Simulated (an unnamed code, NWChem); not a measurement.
What PBE and CCSD(T) cost for CH3AlF2S

CH3AlF2S (SMILES C[S][Al]([F])[F]) has 8 atoms, and is taken here as neutral and with spin multiplicity 1. A run at the CCSD(T)/def2-TZVPP level (219 basis functions) took 65 s in the unnamed code, on 8 threads of an Arm Neoverse N1.

Neighbour distances: Al–S 2.16 Å, C–S 1.81 Å, Al–F 1.65 to 1.67 Å, C–H 1.12 to 1.17 Å. The geometry need not be a minimum. Single points, computed with the unnamed code. Settings: def2-TZVPP (219 functions). Each one ran with 8 threads of an Arm Neoverse N1.

Method      Energy (hartree)  Correlation energy (hartree)  HOMO–LUMO gap (eV)  Dipole (D)  Wall time  Notes
PBE-D4      −879.98134        –                             –                   2.21        1.9 s      also forces
revPBE-D4   −880.33499        –                             –                   2.15        1.8 s      also forces
r²SCAN-D4   −880.37135        –                             –                   2.19        3.8 s      also forces
PBE0-D4     −880.03903        –                             6.11                2.25        3.2 s      also forces
r²SCAN0-D4  −880.33069        –                             –                   2.24        4.7 s      also forces
ωB97M-V     −880.42322        –                             –                   2.15        7.5 s      also forces
CCSD(T)     −879.23802        −0.98713                      –                   –           65 s       13 frozen orbitals

On like hardware and at like settings, r²SCAN-D4 took about 2.0 times as long as PBE-D4, and ωB97M-V about 4.0 times. No ratio to PBE-D4 is drawn for CCSD(T), since the runs differ in settings.

Another geometry was used too. Neighbour distances: Al–S 2.14 Å, C–S 1.83 Å, Al–F 1.64 Å, C–H 1.09 Å. Single points with forces, computed with NWChem 7.3.0. Settings: def2-SVP (93 functions). Each run used 1 thread of an Intel Xeon 6975P-C (Granite Rapids).

Method  Energy (hartree)  HOMO–LUMO gap (eV)  Dipole (D)
PBE     −879.45787        –                   2.06
HF      −877.74244        12.51               2.22
PBE0    −879.52470        6.77                2.14

At the same numerical settings on the same kind of machine, PBE0 took about as long as PBE.

The CCSD(T)/def2-TZVPP run was launched with:
    dft run in.yaml --threads 8 --pin off --events-out ev --progress --plain --max-ram 10444MiB

Each time is the wall time of a single run on a shared host, where other jobs can slow it. The unnamed code was a development build of December 2026, and later builds may differ in speed. Unless noted, its times include a search for a lower state from other starts. Results belong to these settings; their convergence is not shown here.
